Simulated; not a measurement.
# C6H4S2: results and run times by method

C6H4S2 (SMILES C#Cc1ccc(S)s1) has 12 atoms, and is taken here as neutral and with spin multiplicity 1. A run at the CCSD(T)/def2-SVP level (140 basis functions) finished in 41 s, on 2 threads of an Arm Neoverse V2. Every run below took under a minute.

Neighbour distances: C–S 1.74 to 1.76 Å, C–C 1.22 to 1.42 Å, S–H 1.35 Å, C–H 1.07 to 1.09 Å. Single points, run with an electronic-structure code. Each one ran with 2 threads of an Arm Neoverse V2.

| Method | Basis | Energy (hartree) | Correlation energy (hartree) | Wall time | Notes |
| --- | --- | --- | --- | --- | --- |
| MP2 | def2-TZVPP (326 functions) | −1025.89171 | −1.27974 | 18 s | 16 frozen orbitals |
| CCSD(T) | def2-SVP (140 functions) | −1025.20706 | −1.12888 | 41 s | 16 frozen orbitals |

No cost ratio is given, since the runs differ in settings.

Another geometry was used too. Neighbour distances: C–S 1.73 to 1.75 Å, C–C 1.20 to 1.41 Å, S–H 1.33 Å, C–H 1.05 to 1.08 Å. Single point, run with an electronic-structure code. Settings: def2-SVP (140 functions); no search from other starts. r²SCAN-D4 took 3.6 s on 2 threads of an Arm Neoverse V2. Result: energy −1026.73934 hartree, HOMO–LUMO gap 3.44 eV.

The CCSD(T)/def2-SVP run was launched with `dft run input.yaml --threads 2 --pin off --max-ram 5220MiB --events-out events.jsonl --progress --plain --runs-dir runs`.

Each time is the wall time of a single run on a shared host, where other jobs can slow it. The times of the program are those of a development build of December 2026. Unless noted, its times include a search for a lower state from other starts. The results hold for the settings shown, and need not be converged.
